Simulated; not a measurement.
# The cost of calculations on AuSnSiNH4

AuSnSiNH4 has 8 atoms, and is taken here as neutral and with spin multiplicity 1. A run at the CCSD(T)/def2-SVP level (110 basis functions) needed 30 s, on 2 threads of an Arm Neoverse V1.

Neighbour distances include: Au–Sn 2.73 Å, Au–Si 2.47 Å, Sn–Si 2.79 Å, Sn–N 2.04 Å. Single points, computed with an electronic-structure code. Settings: core potential. Each run used 2 threads of an Arm Neoverse V1.

| Method | Basis | Energy (hartree) | Correlation energy (hartree) | HOMO–LUMO gap (eV) | Dipole (D) | Wall time | Notes |
| --- | --- | --- | --- | --- | --- | --- | --- |
| PBE0 | def2-TZVPD (215 functions) | −696.59829 | – | 3.62 | 5.05 | 13 s | also forces |
| MP2 | def2-TZVPP (235 functions) | −695.23748 | −1.32242 | – | – | 11 s | 10 frozen orbitals |
| CCSD(T) | def2-SVP (110 functions) | −694.51229 | −0.79735 | – | – | 30 s | 10 frozen orbitals |

No ratio to PBE0/def2-TZVPD is drawn for MP2/def2-TZVPP or CCSD(T)/def2-SVP, since the runs differ in settings.

The CCSD(T)/def2-SVP run was launched with `dft run input.yaml --threads 2 --pin off --max-ram 4350MiB --events-out events.jsonl --progress --plain --runs-dir runs`.

Times are wall-clock times, each measured once on a host shared with other jobs, which makes it rough. The program was a development build of December 2026, and later builds may differ in speed. Unless noted, its times include a search for a lower state from other starts. The results hold for the settings shown, and need not be converged.
